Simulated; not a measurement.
What PBE and CCSD(T) cost for Ti2Se2

Ti2Se2 has 4 atoms, and is taken here with a charge of +1 and with spin multiplicity 2. A run at the CCSD(T)/def2-SVP level (126 basis functions) took 2.8 min, on 4 threads of an Arm Neoverse V1, building on an earlier run. Every run below took under five minutes.

Neighbour distances: Ti–Se 2.38 Å, Ti–Ti 2.38 Å. Single points, computed with an electronic-structure code. Settings: unrestricted; no search from other starts. Hardware for each run: 4 threads of an Arm Neoverse V1.

Method     Basis                      Energy (hartree)  Correlation energy (hartree)  Wall time  Notes
PBE-D4     def2-TZVP (186 functions)  −6500.77597       –                             9.0 s      started from an earlier run
revPBE-D4  def2-TZVP (186 functions)  −6501.34603       –                             9.5 s      started from an earlier run
r²SCAN-D4  def2-TZVP (186 functions)  −6501.83116       –                             61 s       started from an earlier run
HF         def2-TZVP (186 functions)  −6496.40122       –                             15 s       started from an earlier run
B3LYP-D4   6-31G (108 functions)      −6501.12365       –                             15 s
PBE0-D4    def2-TZVP (186 functions)  −6500.92490       –                             26 s       started from an earlier run; also forces
MP2        def2-TZVP (186 functions)  −6497.54563       −1.14441                      17 s       28 frozen orbitals; started from an earlier run
RPA@PBE    def2-TZVP (186 functions)  −6498.08308       −1.93064                      13 s       28 frozen orbitals; started from an earlier run
CCSD(T)    def2-SVP (126 functions)   −6496.60379       −1.01757                      2.8 min    28 frozen orbitals; started from an earlier run

No ratio to PBE-D4/def2-TZVP is drawn for the higher levels, because of different settings or a start from an earlier run. ⟨S²⟩ of the unrestricted determinant reaches 1.72, against 0.75 for a pure spin state. The T1 diagnostic reaches 0.058, so coupled cluster is less dependable here than usual.

The CCSD(T)/def2-SVP run was launched with:
    dft run in.yaml --threads 4 --pin off --events-out ev --progress --plain --max-ram 4787MiB

Times are wall-clock times, each measured once on a shared host, where other jobs can slow it. The program was a development build of December 2026, and later builds may differ in speed. Results belong to these settings; their convergence is not shown here.
